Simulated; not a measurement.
# The cost of calculations on BGeH5Te

BGeH5Te has 8 atoms, and is taken here as neutral and with spin multiplicity 1. A run at the r²SCAN-D4/def2-SVP level (97 basis functions) took 1.6 s, on 2 threads of an Intel Xeon at 2.7 GHz. Every run below took under ten seconds.

Neighbour distances: Ge–Te 2.43 Å, B–Te 2.32 Å, B–H 1.18 to 1.27 Å. No bond of normal length joins BGeH3Te, H and H, which come within 0.78 Å. Single points, computed with an electronic-structure code. Each run used 2 threads of an Intel Xeon at 2.7 GHz.
- r²SCAN-D4 (def2-SVP, 97 functions; no search from other starts; core potential): 1.6 s; energy −2372.65057 hartree
- HF (STO-3G, 55 functions): 0.78 s; energy −8626.09779 hartree

No ratio is drawn from the two times, since the runs differ in settings.

The r²SCAN-D4/def2-SVP run was launched with `dft run input.yaml --threads 2 --pin off --max-ram 4350MiB --events-out events.jsonl --progress --plain --runs-dir runs`.

Each time is the wall time of a single run on a shared host, where other jobs can slow it. The program was a development build of December 2026, and later builds may differ in speed. Unless noted, its times include a search for a lower state from other starts. Results belong to these settings; their convergence is not shown here.
